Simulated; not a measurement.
How long does CCSD(T) take for Si2H5O2Cl?

Si2H5O2Cl has 10 atoms, and is taken here with a charge of +1 and with spin multiplicity 2. A run at the CCSD(T)/cc-pVDZ level (107 basis functions) finished in 3.3 min, on 1 thread of an Arm Neoverse V2. Every run below took under five minutes.

Neighbour distances include: Si–Cl 2.07 Å, Si–Si 2.35 Å, Si–O 1.65 Å, Si–H 1.48 to 1.49 Å. Single points, computed with an electronic-structure code. Settings: cc-pVDZ (107 functions); unrestricted. Each one ran with 1 thread of an Arm Neoverse V2.

Method   Energy (hartree)  Correlation energy (hartree)  Wall time  Notes
PBE      −1191.76385       –                             21 s
revPBE   −1192.15888       –                             23 s
r²SCAN   −1192.25708       –                             50 s
HF       −1189.77925       –                             11 s
B3LYP    −1192.45797       –                             32 s
BHLYP    −1192.32345       –                             30 s
PBE0     −1191.85053       –                             34 s
MP2      −1190.47503       −0.69577                      13 s       17 frozen orbitals
CCSD(T)  −1190.54376       −0.76451                      3.3 min    17 frozen orbitals

No ratio to PBE is drawn for the higher levels, because of different settings or searches for a lower state. MP2 gives 91 % of the correlation energy of CCSD(T).

The CCSD(T) run was launched with:
    dft run run.yaml --threads 1 --pin off --max-ram 2610MiB --events-out events.jsonl --progress --plain --runs-dir runs

Each time is the wall time of a single run on a shared host, where other jobs can slow it. The program was a development build of December 2026, and later builds may differ in speed. Unless noted, its times include a search for a lower state from other starts. Results belong to these settings; their convergence is not shown here.
